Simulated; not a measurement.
Si2HOF: results and run times by method

Si2HOF (SMILES O[Si+]=[Si]F) has 5 atoms, and is taken here with a charge of +1 and with spin multiplicity 2. A run at the r²SCAN-D4/def2-SVP level (69 basis functions) finished in 2.1 s, on 1 thread of an Intel Xeon 6975P-C (Granite Rapids). Every run below took under ten seconds.

Neighbour distances: Si–Si 2.35 Å, Si–F 1.60 Å, Si–O 1.59 Å, O–H 0.96 Å. Single points, computed with an electronic-structure code. Settings: unrestricted. Hardware for each run: 1 thread of an Intel Xeon 6975P-C (Granite Rapids).

Method     Basis                    Energy (hartree)  Wall time  Notes
r²SCAN-D4  def2-SVP (69 functions)  −753.90915        2.1 s      no search from other starts
HF         STO-3G (29 functions)    −743.47629        0.24 s

No cost ratio is given, since the runs differ in settings.

The r²SCAN-D4/def2-SVP run was launched with:
    dft run input.yaml --threads 1 --pin off --max-ram 2610MiB --events-out events.jsonl --progress --plain --runs-dir runs

Times are wall-clock times, each measured once on a host shared with other jobs, which makes it rough. The times of the program are those of a development build of December 2026. Unless noted, its times include a search for a lower state from other starts. The results hold for the settings shown, and need not be converged.
